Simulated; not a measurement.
# C3H8FNSi: results and run times by method

C3H8FNSi (SMILES CC=NC[SiH2]F) has 14 atoms, and is taken here as neutral and with spin multiplicity 1. A run at the r²SCAN-D4/def2-SVP level (128 basis functions) took 2.1 s, on 2 threads of an Intel Xeon at 2.7 GHz. Every run below took under ten seconds.

Neighbour distances include: Si–F 1.61 Å, Si–C 1.91 Å, C–N 1.26 to 1.43 Å, C–C 1.49 Å. Single points, run with an electronic-structure code. Each run used 2 threads of an Intel Xeon at 2.7 GHz.
- r²SCAN-D4 (def2-SVP, 128 functions; no search from other starts): 2.1 s; energy −562.77975 hartree
- HF (STO-3G, 42 functions): 0.27 s; energy −554.24837 hartree

No cost ratio is given, since the runs differ in settings.

The r²SCAN-D4/def2-SVP run was launched with `dft run input.yaml --threads 2 --pin off --max-ram 4350MiB --events-out events.jsonl --progress --plain --runs-dir runs`.

Each time is the wall time of a single run on a host shared with other jobs, which makes it rough. The times of the program are those of a development build of December 2026. Unless noted, its times include a search for a lower state from other starts. Results belong to these settings; their convergence is not shown here.
